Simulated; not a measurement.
# CH7GaO2Si at 8 levels of theory: results, times and hardware

CH7GaO2Si has 12 atoms, and is taken here with a charge of +1 and with spin multiplicity 2. A run at the CCSD(T)/def2-TZVPP level (281 basis functions) needed 45 s, on one NVIDIA H100 GPU and 2 threads of an AMD EPYC 7R13 (Zen 3).

Neighbour distances include: Ga–Si 2.42 Å, Si–O 1.64 to 1.65 Å, C–O 1.41 Å, Ga–H 1.57 to 1.58 Å. Single points, run with an electronic-structure code. Settings: unrestricted. Hardware for each run: one NVIDIA H100 GPU and 2 threads of an AMD EPYC 7R13 (Zen 3).

| Method | Basis | Energy (hartree) | Correlation energy (hartree) | Wall time | Notes |
| --- | --- | --- | --- | --- | --- |
| PBE-D4 | def2-TZVPP (281 functions) | −2406.28793 | – | 9.0 s |  |
| r²SCAN-D4 | def2-TZVPP (281 functions) | −2406.80530 | – | 9.0 s |  |
| B3LYP-D4 | def2-TZVPP (281 functions) | −2407.02785 | – | 7.0 s |  |
| PBE0-D4 | def2-TZVPP (281 functions) | −2406.35304 | – | 8.0 s |  |
| ωB97M-V | def2-TZVPP (281 functions) | −2406.72760 | – | 15 s |  |
| B2PLYP | def2-TZVPP (281 functions) | −2406.31007 | – | 19 s | 17 frozen orbitals |
| MP2 | def2-QZVPP (540 functions) | −2405.03749 | −1.28332 | 23 s | 17 frozen orbitals |
| CCSD(T) | def2-TZVPP (281 functions) | −2404.74757 | −1.05327 | 45 s | 17 frozen orbitals |

No ratio to PBE-D4/def2-TZVPP is drawn for the higher levels, because of different settings or searches for a lower state.

The CCSD(T)/def2-TZVPP run was launched with `dft run in.yaml --threads 2 --pin off --events-out ev --progress --plain --max-ram 32768MiB --backend cuda --devices 0, --max-vram 18GiB`.

Each time is the wall time of a single run on a host shared with other jobs, which makes it rough. Other jobs may have used the GPU too. The times of the program are those of a development build of December 2026. Unless noted, its times include a search for a lower state from other starts. Results belong to these settings; their convergence is not shown here.
